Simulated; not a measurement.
# The cost of calculations on BeZn5Se6

The system is a crystal of composition BeZn5Se6. A run at the r²SCAN level (12 atoms, 6×6×4 k mesh) needed 85 s, on 4 threads of an Intel Xeon 6975P-C (Granite Rapids). Every run below took under five minutes.

Cell: 12 atoms, space group P31m, edges of 6.890, 6.890 and 6.539 Å, angles of 90°, 90° and 120°, 22.41 Å³ per atom. Single points with forces and stress, run with an electronic-structure code. Settings: no spin polarisation. Hardware for each run: 4 threads of an Intel Xeon 6975P-C (Granite Rapids).

| Method | Basis | k mesh | Gap (eV) | Pressure (GPa) | Largest force (eV/Å) | Wall time | Notes |
| --- | --- | --- | --- | --- | --- | --- | --- |
| PBE | PAW, 420 eV | 3×3×4 | 1.55 | 0.0 | 0.011 | 4.9 s |  |
| r²SCAN | PAW, 500 eV | 6×6×4 | 2.13 | −2.0 | 0.151 | 85 s | also bands on a path, DOS, populations and fields on a grid |

No cost ratio is given, since the runs differ in settings.

The r²SCAN run was launched with `dft run input.yaml --threads 4 --pin off --max-ram 8192MiB --backend cpu --events-out ev --progress --plain --runs-dir out`.

Each time is the wall time of a single run on a host shared with other jobs, which makes it rough. The program was a development build of December 2026, and later builds may differ in speed. Gaps are read on the k mesh, which can miss the band edges. The results hold for the settings shown, and need not be converged.
